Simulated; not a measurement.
# What PBE and CCSDT(Q) cost for GeSiH2

GeSiH2 has 4 atoms, and is taken here with a charge of +1 and with spin multiplicity 2. A run at the CCSDT(Q)/cc-pVDZ level (55 basis functions) took 21 s, on 1 thread of an Arm Neoverse V1.

Neighbour distances: Ge–Si 2.33 Å, Ge–H 1.55 Å. Single points, computed with an electronic-structure code. Settings: cc-pVDZ (55 functions). Hardware for each run: 1 thread of an Arm Neoverse V1.

| Method | Energy (hartree) | Correlation energy (hartree) | Wall time | Notes |
| --- | --- | --- | --- | --- |
| PBE | −2366.82088 | – | 3.6 s | unrestricted |
| r²SCAN | −2367.23981 | – | 12 s | unrestricted; also forces |
| HF | −2365.09071 | – | 3.1 s | unrestricted |
| B3LYP | −2367.35397 | – | 3.0 s | unrestricted |
| PBE0 | −2366.89974 | – | 3.7 s | unrestricted; also forces |
| r²SCAN0 | −2367.21765 | – | 7.5 s | unrestricted |
| PBE-QIDH | −2366.41190 | – | 6.0 s | 19 frozen orbitals; unrestricted |
| RPA@PBE | −2365.35836 | −0.29873 | 7.0 s | 19 frozen orbitals; unrestricted |
| CCSD(T) | −2365.26824 | −0.18016 | 9.5 s | 19 frozen orbitals; restricted open-shell; also forces |
| CCSDT(Q) | −2365.26996 | −0.18188 | 21 s | 19 frozen orbitals; restricted open-shell |

No ratio to PBE is drawn for the higher levels, because of different settings or searches for a lower state. CCSDT(Q) lies 1.72 millihartree below CCSD(T).

The CCSDT(Q) run was launched with `dft run in.yaml --threads 1 --pin off --events-out ev --progress --plain --max-ram 2393MiB`.

Times are wall-clock times, each measured once on a shared host, where other jobs can slow it. The program was a development build of December 2026, and later builds may differ in speed. Unless noted, its times include a search for a lower state from other starts. The results hold for the settings shown, and need not be converged.
